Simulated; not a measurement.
# How long does CCSD(T) take for CH4O2?

CH4O2 has 7 atoms, and is taken here as neutral and with spin multiplicity 1. A run at the CCSD(T)/def2-QZVPPD level (324 basis functions) took 20 min, on 4 threads of an Intel Xeon at 2.5 GHz (Skylake/Cascade Lake).

Neighbour distances: C–O 1.20 Å, O–H 0.96 to 0.97 Å, C–H 1.10 Å. No bond of normal length joins CH2O and H2O, which come within 1.95 Å. Single points, computed with an electronic-structure code. Hardware for each run: 4 threads of an Intel Xeon at 2.5 GHz (Skylake/Cascade Lake).

| Method | Basis | Energy (hartree) | Correlation energy (hartree) | Wall time | Notes |
| --- | --- | --- | --- | --- | --- |
| LDA | def2-TZVPPD | −189.55529 | – | 1.4 s |  |
| PBE-D4 | def2-TZVPPD | −190.81380 | – | 1.8 s |  |
| r²SCAN-D4 | def2-TZVPPD | −190.92157 | – | 2.8 s |  |
| B3LYP-D4 | def2-TZVPPD | −191.03549 | – | 2.7 s |  |
| PBE0-D4 | def2-SVPD (98 functions) | −190.59976 | – | 1.2 s |  |
| ωB97M-V | def2-TZVPPD | −190.95442 | – | 5.7 s |  |
| B2PLYP | def2-TZVPPD | −190.89402 | – | 4.4 s | 3 frozen orbitals |
| CCSD(T) | def2-TZVPPD | −190.68911 | −0.70156 | 31 s | 3 frozen orbitals |
| CCSD(T) | def2-QZVPPD (324 functions) | −190.74071 | −0.74509 | 20 min | 3 frozen orbitals |

With matching settings and hardware, ωB97M-V/def2-TZVPPD took about 3.1 times as long as PBE-D4/def2-TZVPPD, B2PLYP/def2-TZVPPD about 2.4 times and CCSD(T)/def2-TZVPPD about 17 times. No ratio to PBE-D4/def2-TZVPPD is drawn for PBE0-D4/def2-SVPD or CCSD(T)/def2-QZVPPD, since the runs differ in settings.

Neighbour distances at the start: C–O 1.22 Å, O–H 0.97 to 0.98 Å, C–H 1.12 to 1.13 Å. No bond of normal length joins CH2O and H2O, which come within 1.98 Å. Geometry optimisations, run with an electronic-structure code.

| Method | Basis | Energy (hartree) | Dipole (D) | Wall time | Hardware |
| --- | --- | --- | --- | --- | --- |
| PBE-D4 | def2-SVP (62 functions) | −190.57136 | 2.32 | 2.6 s | 2 threads, virtual AMD Turin (Zen 5) |
| r²SCAN-D4 | def2-TZVPP (149 functions) | −190.91896 | 1.16 | 46 s | 4 threads, Intel Xeon Platinum 8259CL (Cascade Lake) |
| B3LYP-D4 | def2-TZVPP (149 functions) | −191.03240 | 1.82 | 26 s | 4 threads, Intel Xeon Platinum 8259CL (Cascade Lake) |

No ratio to PBE-D4/def2-SVP is drawn for r²SCAN-D4/def2-TZVPP or B3LYP-D4/def2-TZVPP, since the runs differ in hardware and settings.

The CCSD(T)/def2-QZVPPD run was launched with `dft run input.yaml --threads 4 --pin off --max-ram 10240MiB --backend cpu --events-out ev --progress --plain --runs-dir out`.

Each time is the wall time of a single run on a shared host, where other jobs can slow it. The program was a development build of December 2026, and later builds may differ in speed. Unless noted, its times include a search for a lower state from other starts. Results belong to these settings; their convergence is not shown here.
